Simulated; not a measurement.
# How long does CCSD(T) take for C9Si?

C9Si has 10 atoms, and is taken here as neutral and with spin multiplicity 1. A run at the CCSD(T)/def2-SVP level (144 basis functions) took 35 s, on 4 threads of an Arm Neoverse V1, building on an earlier run. Every run below took under a minute.

Neighbour distances: Si–C 1.85 to 2.12 Å, C–C 1.27 to 1.81 Å. Single points, computed with an electronic-structure code. Settings: no search from other starts; started from an earlier run. Each one ran with 4 threads of an Arm Neoverse V1.
- PBE-D4 (def2-TZVP, 316 functions; also forces): 6.0 s; energy −631.52578 hartree, HOMO–LUMO gap 1.36 eV, dipole 0.75 D
- r²SCAN-D4 (def2-TZVP, 316 functions): 9.0 s; energy −631.84127 hartree, HOMO–LUMO gap 1.56 eV
- B3LYP-D4 (def2-TZVP, 316 functions): 7.5 s; energy −632.08581 hartree, HOMO–LUMO gap 2.59 eV
- PBE0-D4 (def2-TZVP, 316 functions): 8.0 s; energy −631.52380 hartree, HOMO–LUMO gap 2.92 eV
- B2PLYP (def2-TZVP, 316 functions; 14 frozen orbitals): 15 s; energy −631.64504 hartree
- CCSD(T) (def2-SVP, 144 functions; 14 frozen orbitals): 35 s; energy −630.11821 hartree, correlation energy −1.33244 hartree

No ratio to PBE-D4/def2-TZVP is drawn for the higher levels, since the runs differ in settings.

The CCSD(T)/def2-SVP run was launched with `dft run in.yaml --threads 4 --pin off --events-out ev --progress --plain --max-ram 4787MiB`.

Times are wall-clock times, each measured once on a host shared with other jobs, which makes it rough. The times of the program are those of a development build of December 2026. The results hold for the settings shown, and need not be converged.
